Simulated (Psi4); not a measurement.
# The cost of calculations on CH4BN

CH4BN (SMILES [BH2-]C=N) has 7 atoms, and is taken here with a charge of −1 and with spin multiplicity 2. A run at the MP2/aug-cc-pV(D+d)Z level (105 basis functions) needed 13 s in Psi4, on 1 thread of an AMD EPYC 7B13 (Zen 3). Every run below took under five minutes.

Neighbour distances include: C–N 1.34 Å, B–C 1.49 Å, N–H 1.03 Å, C–H 1.12 Å. Single points, computed with Psi4 1.11. Settings: unrestricted.

| Method | Basis | Energy (hartree) | Correlation energy (hartree) | Wall time | Hardware | Notes |
| --- | --- | --- | --- | --- | --- | --- |
| TPSS | def2-TZVP (117 functions) | −120.15159 | – | 2.0 min | 1 thread, AMD EPYC 7B13 (Zen 3) |  |
| HF | def2-SVP (62 functions) | −119.17560 | – | 1.9 s | 1 thread, Intel Xeon 6975P-C (Granite Rapids) | also forces |
| B3LYP | 6-31G* (50 functions) | −120.06250 | – | 12 s | 1 thread, Intel Xeon Platinum 8581C (Emerald Rapids) | also forces |
| PBE0 | 6-31+G* (62 functions) | −119.92941 | – | 25 s | 1 thread, Intel Xeon at 2.6 GHz (Ice Lake) | also forces |
| TPSSh-D4 | cc-pVTZ-F12 (262 functions) | −120.15406 | – | 72 s | 1 thread, Intel Xeon Platinum 8581C (Emerald Rapids) | density fitting; Cartesian functions |
| MP2 | aug-cc-pV(D+d)Z (105 functions) | −119.70249 | −0.40873 | 13 s | 1 thread, AMD EPYC 7B13 (Zen 3) | 3 frozen orbitals; fitted SCF |
| CCSD(T) | def2-SVP (62 functions) | −119.61143 | −0.43583 | 14 s | 1 thread, AMD EPYC 9R45 (Zen 5) | 3 frozen orbitals |

No ratio to TPSS/def2-TZVP is drawn for the higher levels, since the runs differ in hardware or settings. The highest filled level lies above zero in at least one run, where the extra charge is then held only by the finite basis.

The MP2/aug-cc-pV(D+d)Z run was launched with `psi4 --qcschema ch4bn.json -n 1 --memory 1600MB`.

Times are wall-clock times, each measured once on a shared host, where other jobs can slow it. The results hold for the settings shown, and need not be converged.
